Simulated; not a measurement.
# HfSi2 at 4 levels of theory: results, times and hardware

HfSi2 has 3 atoms, and is taken here with a charge of −1 and with spin multiplicity 2. A run at the CCSD(T)/def2-TZVPD level (129 basis functions) needed 16 s, on 4 threads of an Arm Neoverse V2, building on an earlier run. Every run below took under a minute.

Neighbour distances: Hf–Si 2.47 Å, Si–Si 2.40 Å. Single points, run with an electronic-structure code. Settings: def2-TZVPD (129 functions); unrestricted; core potential. Each one ran with 4 threads of an Arm Neoverse V2.
- PBE-D4 (no search from other starts; started from an earlier run): 4.3 s; energy −626.67129 hartree
- r²SCAN-D4 (no search from other starts; started from an earlier run): 13 s; energy −626.89220 hartree
- PBE0-D4: 53 s; energy −626.67098 hartree
- CCSD(T) (10 frozen orbitals; no search from other starts; started from an earlier run): 16 s; energy −625.75967 hartree, correlation energy −0.53013 hartree

No ratio to PBE-D4 is drawn for r²SCAN-D4, PBE0-D4 or CCSD(T), because of different settings or a start from an earlier run. The highest filled level lies above zero in at least one run, where the extra charge is then held only by the finite basis. ⟨S²⟩ of the unrestricted determinant reaches 2.32, against 0.75 for a pure spin state. The T1 diagnostic reaches 0.097, so coupled cluster is less dependable here than usual.

The CCSD(T) run was launched with `dft run in.yaml --threads 4 --pin off --events-out ev --progress --plain --max-ram 3916MiB`.

Each time is the wall time of a single run on a host shared with other jobs, which makes it rough. The program was a development build of December 2026, and later builds may differ in speed. Unless noted, its times include a search for a lower state from other starts. Results belong to these settings; their convergence is not shown here.
